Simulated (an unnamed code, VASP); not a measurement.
# PbO at 7 levels of theory: results, times and hardware

The system is a crystal of composition PbO. A run at the G₀W₀@PBE level (4 atoms, 6×6×2 k mesh) took 30 min in the unnamed code, on 2 threads of an Arm Neoverse V2.

Cell: 4 atoms, space group P6_3mc, edges of 4.197, 4.197 and 5.622 Å, angles of 90°, 90° and 120°, 21.44 Å³ per atom. Single points, computed with the unnamed code. Settings: no spin polarisation.

| Method | Basis | k mesh | Gap (eV) | Pressure (GPa) | Largest force (eV/Å) | Wall time | Hardware | Notes |
| --- | --- | --- | --- | --- | --- | --- | --- | --- |
| PBE | PAW, 420 eV | 12×12×4 | 1.87 | 2.4 | 0.094 | 7.4 s | 2 threads, Arm Neoverse V1 | also forces, stress and bands on a path |
| r²SCAN | PAW, 500 eV | 6×6×4 | 2.04 | 0.0 | 0.001 | 6.6 s | 2 threads, Arm Neoverse V1 | also forces and stress |
| HSE06 | PAW, 420 eV | 6×6×2 | 2.50 | 0.5 | 0.162 | 32 s | 4 threads, Arm Neoverse N1 | also forces and stress |
| PBE0 | PAW, 420 eV | 6×6×4 | 3.16 | 0.2 | 0.060 | 4.2 min | 2 threads, Arm Neoverse N1 | also forces, stress and bands on a path |
| G₀W₀@HSE06 | PAW, 420 eV | 6×6×2 | 2.55 | – | – | 6.7 min | 2 threads, Arm Neoverse V2 | 322 empty bands; screening to 140 eV; contour deformation |
| G₀W₀@PBE | PAW, 420 eV | 6×6×2 | 2.34 | – | – | 30 min | 2 threads, Arm Neoverse V2 | 592 empty bands; screening to 210 eV; contour deformation |

No ratio to PBE is drawn for the higher levels, since the runs differ in hardware or settings. The 2.55 eV of G₀W₀@HSE06 is a quasiparticle gap; its starting point has 2.50 eV.

Starting cell: 4 atoms, space group P6_3mc, edges of 4.198, 4.198 and 5.856 Å, angles of 90°, 90° and 120°, 22.35 Å³ per atom. Relaxations of cell and atoms, run with VASP 6.6.1. Settings: plane waves to 600 eV with PAW (O, Pb_d); a 6×6×4 k mesh; no spin polarisation.

| Method | Relaxed volume (Å³/atom) | Gap (eV) |
| --- | --- | --- |
| LDA | 20.29 | 1.65 |
| r²SCAN | 21.46 | 2.02 |

The cell relaxes to 21.46 Å³ per atom with r²SCAN, against 20.29 with LDA.

The G₀W₀@PBE run was launched with `dft run input.yaml --threads 2 --pin off --max-ram 3686MiB --backend cpu --events-out ev --progress --plain --runs-dir out`.

Each time is the wall time of a single run on a shared host, where other jobs can slow it. The unnamed code was a development build of December 2026, and later builds may differ in speed. Gaps are read on the k mesh, which can miss the band edges. The results hold for the settings shown, and need not be converged.
